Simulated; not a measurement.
How long does CCSD(T) take for BSiClF?

BSiClF (SMILES FB=[Si+]Cl) has 4 atoms, and is taken here with a charge of +1 and with spin multiplicity 3, which need not be its ground state. A run at the CCSD(T)/def2-TZVPP level (146 basis functions) needed 1.9 min, on 1 thread of an Intel Xeon Platinum 8259CL (Cascade Lake). Every run below took under five minutes.

Neighbour distances: Si–Cl 2.01 Å, B–Si 1.93 Å, B–F 1.26 Å. Single point, run with an electronic-structure code. Settings: def2-TZVPP (146 functions); unrestricted. CCSD(T) (12 frozen orbitals) took 1.9 min on 1 thread of an Intel Xeon Platinum 8259CL (Cascade Lake). Result: energy −872.98108 hartree, correlation energy −0.62471 hartree.

Another geometry was used too. Neighbour distances: Si–Cl 1.93 Å, B–Si 1.90 Å, B–F 1.26 Å. Single point, computed with an electronic-structure code. Settings: def2-SVP (64 functions); unrestricted; no search from other starts. r²SCAN-D4 took 3.9 s on 1 thread of an Intel Xeon Platinum 8259CL (Cascade Lake). Result: energy −873.60520 hartree.

The CCSD(T)/def2-TZVPP run was launched with:
    dft run input.yaml --threads 1 --pin off --max-ram 2610MiB --events-out events.jsonl --progress --plain --runs-dir runs

Times are wall-clock times, each measured once on a shared host, where other jobs can slow it. The program was a development build of December 2026, and later builds may differ in speed. Unless noted, its times include a search for a lower state from other starts. Results belong to these settings; their convergence is not shown here.
